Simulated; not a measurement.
# Timings for CH5N: PBE, CCSDT(Q) and more

CH5N has 7 atoms, and is taken here as neutral and with spin multiplicity 3, which need not be its ground state. A run at the CCSDT(Q)/cc-pVDZ level (53 basis functions) took 5.5 s, on one NVIDIA H100 GPU and 2 threads of an AMD EPYC 7R13 (Zen 3). Every run below took under ten seconds.

Neighbour distances: N–H 1.04 Å, C–H 1.09 Å. No bond of normal length joins CH3, H and NH, which come within 1.35 Å. The geometry need not be a minimum. Single points, run with an electronic-structure code. Settings: cc-pVDZ (53 functions).

| Method | Energy (hartree) | Correlation energy (hartree) | Dipole (D) | Wall time | Hardware | Notes |
| --- | --- | --- | --- | --- | --- | --- |
| PBE | −95.57658 | – | – | 0.82 s | 1 thread, AMD EPYC 7R13 (Zen 3) | unrestricted |
| revPBE | −95.68509 | – | – | 0.86 s | 1 thread, AMD EPYC 7R13 (Zen 3) | unrestricted |
| r²SCAN | −95.65399 | – | 1.37 | 1.8 s | 1 thread, AMD EPYC 7R13 (Zen 3) | unrestricted; also forces |
| HF | −95.10734 | – | – | 0.40 s | 1 thread, AMD EPYC 7R13 (Zen 3) | unrestricted |
| B3LYP | −95.71334 | – | – | 1.0 s | 1 thread, AMD EPYC 7R13 (Zen 3) | unrestricted |
| PBE0 | −95.59111 | – | 1.36 | 1.2 s | 1 thread, AMD EPYC 7R13 (Zen 3) | unrestricted; also forces |
| ωB97M-V | −95.63867 | – | 1.34 | 4.2 s | 1 thread, AMD EPYC 7R13 (Zen 3) | unrestricted; also forces |
| B2PLYP | −95.59601 | – | – | 1.2 s | 1 thread, AMD EPYC 7R13 (Zen 3) | 2 frozen orbitals; unrestricted |
| RPA@PBE | −95.60717 | −0.52298 | – | 1.4 s | 1 thread, AMD EPYC 7R13 (Zen 3) | 2 frozen orbitals; unrestricted |
| MRCISD+Q(4,4) | −95.43698 | – | – | 2.3 s | 1 × NVIDIA H100 + 2 threads, AMD EPYC 7R13 (Zen 3) | frozen core; restricted open-shell |
| CCSD(T) | −95.43978 | −0.33244 | – | 8.5 s | 1 thread, AMD EPYC 7R13 (Zen 3) | 2 frozen orbitals; unrestricted; also forces |
| CCSDT(Q) | −95.44120 | −0.33386 | – | 5.5 s | 1 × NVIDIA H100 + 2 threads, AMD EPYC 7R13 (Zen 3) | 2 frozen orbitals; unrestricted |

No ratio to PBE is drawn for the higher levels, because of different hardware or settings or searches for a lower state. CCSDT(Q) lies 1.42 millihartree below CCSD(T).

The CCSDT(Q) run was launched with `dft run in.yaml --threads 2 --pin off --events-out ev --progress --plain --max-ram 16896MiB --backend cuda --devices 0, --max-vram 18GiB`.

Each time is the wall time of a single run on a shared host, where other jobs can slow it. Other jobs may have used the GPU too. The times of the program are those of a development build of December 2026. Unless noted, its times include a search for a lower state from other starts. The results hold for the settings shown, and need not be converged.
